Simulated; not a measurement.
WH5OF3: results and run times by method

WH5OF3 has 10 atoms, and is taken here as neutral and with spin multiplicity 1. A geometry optimisation at the B3LYP/def2-SVP level (113 basis functions) finished in 65 s, on 2 threads of an Intel Xeon Platinum 8488C (Sapphire Rapids).

Neighbour distances at the start: W–F 1.85 to 1.89 Å, W–H 1.69 to 1.72 Å, O–H 0.97 to 0.99 Å. No bond of normal length joins WH3F3 and H2O, which come within 1.87 Å. Geometry optimisation, computed with an electronic-structure code. Settings: def2-SVP (113 functions); core potential. B3LYP took 65 s on 2 threads of an Intel Xeon Platinum 8488C (Sapphire Rapids). Result: energy −444.65483 hartree, dipole 4.74 D.

Neighbour distances at the start: W–F 1.87 to 1.90 Å, W–H 1.68 to 1.71 Å, O–H 0.98 to 0.99 Å. No bond of normal length joins WH3F3 and H2O, which come within 1.87 Å. Geometry optimisation, run with an electronic-structure code. Settings: def2-SVP (113 functions); core potential. PBE-D4 took 41 s on 2 threads of an Arm Neoverse V1. Result: energy −444.33942 hartree, dipole 5.14 D.

The B3LYP run was launched with:
    dft run input.yaml --threads 2 --pin off --max-ram 3072MiB --backend cpu --events-out ev --progress --plain --runs-dir out

Times are wall-clock times, each measured once on a shared host, where other jobs can slow it. The times of the program are those of a development build of December 2026. Unless noted, its times include a search for a lower state from other starts. The results hold for the settings shown, and need not be converged.
